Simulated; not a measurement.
# What PBE and r²SCAN cost for MgCo2P2O8F2

The system is a periodic cell of composition MgCo2P2O8F2. A run at the r²SCAN level (15 atoms, 4×4×3 k mesh) needed 13 min, on 1 thread of an Arm Neoverse V2.

Cell: 15 atoms, edges of 5.154, 5.381 and 7.346 Å, angles of 111°, 107.9° and 92°, 11.90 Å³ per atom. Single points with forces, stress, populations and field gradients, computed with an electronic-structure code. Settings: a 4×4×3 k mesh; spin-polarised. Hardware for each run: 1 thread of an Arm Neoverse V2.

| Method | Basis | Gap (eV) | Pressure (GPa) | Largest force (eV/Å) | Wall time | Notes |
| --- | --- | --- | --- | --- | --- | --- |
| PBE+U | PAW, 420 eV | 0.48 | 1.1 | 0.120 | 5.8 min | U = 2.4 eV on Co; also fields on a grid |
| r²SCAN | PAW, 500 eV | 0.54 | −5.1 | – | 13 min |  |

No cost ratio is given, since the runs differ in settings.

The r²SCAN run was launched with `dft run input.yaml --threads 1 --pin off --max-ram 3072MiB --backend cpu --events-out ev --progress --plain --runs-dir out`.

Times are wall-clock times, each measured once on a shared host, where other jobs can slow it. The program was a development build of December 2026, and later builds may differ in speed. With spin, its times can include a search for a lower state. Gaps are read on the k mesh, which can miss the band edges. Some runs may not have reached the lowest state. Results belong to these settings; their convergence is not shown here.
